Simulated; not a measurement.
# The cost of calculations on CdZnO2

The system is a crystal of composition CdZnO2. A run at the r²SCAN level (8 atoms, 6×6×10 k mesh) finished in 20 s, on 4 threads of an Arm Neoverse V2, building on an earlier run. Every run below took under a minute.

Cell: 8 atoms, space group Cmmm, edges of 5.966, 5.966 and 3.417 Å, angles of 90°, 90° and 95.3°, 15.14 Å³ per atom. Single points, computed with an electronic-structure code. Settings: no spin polarisation. Hardware for each run: 4 threads of an Arm Neoverse V2.

| Method | Basis | k mesh | Gap (eV) | Pressure (GPa) | Largest force (eV/Å) | Wall time | Notes |
| --- | --- | --- | --- | --- | --- | --- | --- |
| PBE | PAW, 420 eV | 4×4×6 | 0.11 | 0.0 | 0.008 | 2.4 s | also forces and stress |
| PBEsol | PAW, 420 eV | 6×6×10 | 0.02 | −4.9 | 0.074 | 38 s | also forces, stress, bands on a path, DOS, Bader charges and populations |
| r²SCAN | PAW, 500 eV | 6×6×10 | 0.45 | – | – | 20 s | started from an earlier run; also bands on a path |

No ratio to PBE is drawn for r²SCAN, since the runs differ in settings.

The r²SCAN run was launched with `dft run input.yaml --threads 4 --pin off --max-ram 8192MiB --backend cpu --events-out ev --progress --plain --runs-dir out`.

Each time is the wall time of a single run on a host shared with other jobs, which makes it rough. The program was a development build of December 2026, and later builds may differ in speed. Gaps are read on the k mesh, which can miss the band edges. Results belong to these settings; their convergence is not shown here.
